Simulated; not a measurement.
# What r²SCAN and CCSD(T) cost for C3H4F3NO

C3H4F3NO (SMILES NC1(C(F)(F)F)CO1) has 12 atoms, and is taken here as neutral and with spin multiplicity 1. A run at the CCSD(T)/def2-SVP level (132 basis functions) finished in 15 s, on 2 threads of an Intel Xeon 6975P-C (Granite Rapids). Every run below took under a minute.

Neighbour distances include: C–F 1.34 to 1.35 Å, C–O 1.41 to 1.42 Å, C–N 1.42 Å, C–C 1.47 to 1.52 Å. Single points, run with an electronic-structure code. Each one ran with 2 threads of an Intel Xeon 6975P-C (Granite Rapids).
- MP2 (def2-TZVPP, 304 functions; 8 frozen orbitals): 8.1 s; energy −545.42637 hartree, correlation energy −1.66872 hartree
- CCSD(T) (def2-SVP, 132 functions; 8 frozen orbitals): 15 s; energy −544.46444 hartree, correlation energy −1.36827 hartree

No cost ratio is given, since the runs differ in settings.

Another geometry was used too. Neighbour distances include: C–F 1.33 to 1.35 Å, C–O 1.38 to 1.40 Å, C–N 1.42 Å, C–C 1.47 to 1.54 Å. Single point, run with an electronic-structure code. Settings: def2-SVP (132 functions); no search from other starts. r²SCAN-D4 took 1.4 s on 2 threads of an Intel Xeon 6975P-C (Granite Rapids). Result: energy −545.52800 hartree, HOMO–LUMO gap 7.69 eV.

The CCSD(T)/def2-SVP run was launched with `dft run input.yaml --threads 2 --pin off --max-ram 5220MiB --events-out events.jsonl --progress --plain --runs-dir runs`.

Each time is the wall time of a single run on a host shared with other jobs, which makes it rough. The program was a development build of December 2026, and later builds may differ in speed. Unless noted, its times include a search for a lower state from other starts. Results belong to these settings; their convergence is not shown here.
